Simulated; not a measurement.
How long does CCSD(T) take for C2H8O4Ti?

C2H8O4Ti has 15 atoms, and is taken here as neutral and with spin multiplicity 1. A run at the CCSD(T)/def2-SVP level (155 basis functions) needed 3.3 s, on one NVIDIA H100 GPU and 2 threads of an AMD EPYC 7R13 (Zen 3), building on an earlier run. Every run below took under a minute.

Neighbour distances: Ti–O 1.79 to 1.82 Å, C–O 1.40 Å, O–H 0.97 Å, C–H 1.11 to 1.12 Å. Single points, run with an electronic-structure code. Settings: no search from other starts.

Method     Basis                      Energy (hartree)  Correlation energy (hartree)  HOMO–LUMO gap (eV)  Wall time  Hardware                                            Notes
PBE-D4     def2-TZVP (279 functions)  −1231.13769       –                             4.64                2.2 s      1 × NVIDIA H100 + 2 threads, AMD EPYC 7R13 (Zen 3)  started from an earlier run
r²SCAN-D4  def2-TZVP (279 functions)  −1231.54730       –                             5.03                2.4 s      1 × NVIDIA H100 + 2 threads, AMD EPYC 7R13 (Zen 3)  started from an earlier run
HF         def2-TZVP (279 functions)  −1228.59069       –                             14.09               2.8 s      1 × NVIDIA H100 + 2 threads, AMD EPYC 7R13 (Zen 3)  started from an earlier run
BHLYP-D4   def2-TZVP (279 functions)  −1231.51473       –                             9.73                2.8 s      1 × NVIDIA H100 + 2 threads, AMD EPYC 7R13 (Zen 3)  started from an earlier run
PBE0-D4    def2-TZVP (279 functions)  −1231.13777       –                             7.11                1.8 s      1 × NVIDIA H100 + 2 threads, AMD EPYC 7R13 (Zen 3)  started from an earlier run
B2GP-PLYP  6-31G* (134 functions)     −1230.77734       –                             –                   16 s       2 threads, AMD EPYC 7R13 (Zen 3)                    11 frozen orbitals; also forces
MP2        def2-TZVP (279 functions)  −1230.27843       −1.68772                      –                   2.6 s      1 × NVIDIA H100 + 2 threads, AMD EPYC 7R13 (Zen 3)  11 frozen orbitals; started from an earlier run
RPA@PBE    def2-TZVP (279 functions)  −1231.06469       −2.62043                      –                   3.5 s      1 × NVIDIA H100 + 2 threads, AMD EPYC 7R13 (Zen 3)  11 frozen orbitals; started from an earlier run
CCSD(T)    def2-SVP (155 functions)   −1229.45528       −1.44275                      –                   3.3 s      1 × NVIDIA H100 + 2 threads, AMD EPYC 7R13 (Zen 3)  11 frozen orbitals; started from an earlier run

No ratio to PBE-D4/def2-TZVP is drawn for the higher levels, because of different hardware or settings or a start from an earlier run.

The CCSD(T)/def2-SVP run was launched with:
    dft run in.yaml --threads 2 --pin off --events-out ev --progress --plain --max-ram 31744MiB --backend cuda --devices 0, --max-vram 18GiB

Times are wall-clock times, each measured once on a shared host, where other jobs can slow it. Other jobs may have used the GPU too. The program was a development build of December 2026, and later builds may differ in speed. Results belong to these settings; their convergence is not shown here.
